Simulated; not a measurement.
# NbTe2: results and run times by method

NbTe2 has 3 atoms, and is taken here with a charge of +1 and with spin multiplicity 3, which need not be its ground state. A run at the PBE0-D4/def2-TZVP level (140 basis functions) took 18 s, on 2 threads of an Arm Neoverse V1. Every run below took under a minute.

Neighbour distances: Te–Te 2.72 Å, Nb–Te 2.65 Å. Single points, computed with an electronic-structure code. Settings: def2-TZVP (140 functions); unrestricted; no search from other starts; core potential. Each run used 2 threads of an Arm Neoverse V1.

| Method | Energy (hartree) | Wall time | Notes |
| --- | --- | --- | --- |
| PBE-D4 | −592.81564 | 6.0 s | started from an earlier run |
| r²SCAN-D4 | −593.03802 | 14 s | started from an earlier run |
| PBE0-D4 | −592.81128 | 18 s |  |

No ratio to PBE-D4 is drawn for r²SCAN-D4 or PBE0-D4, because of different settings or a start from an earlier run. ⟨S²⟩ of the unrestricted determinant reaches 2.54, against 2.00 for a pure spin state.

The PBE0-D4 run was launched with `dft run in.yaml --threads 2 --pin off --events-out ev --progress --plain --max-ram 4352MiB`.

Each time is the wall time of a single run on a shared host, where other jobs can slow it. The program was a development build of December 2026, and later builds may differ in speed. Results belong to these settings; their convergence is not shown here.
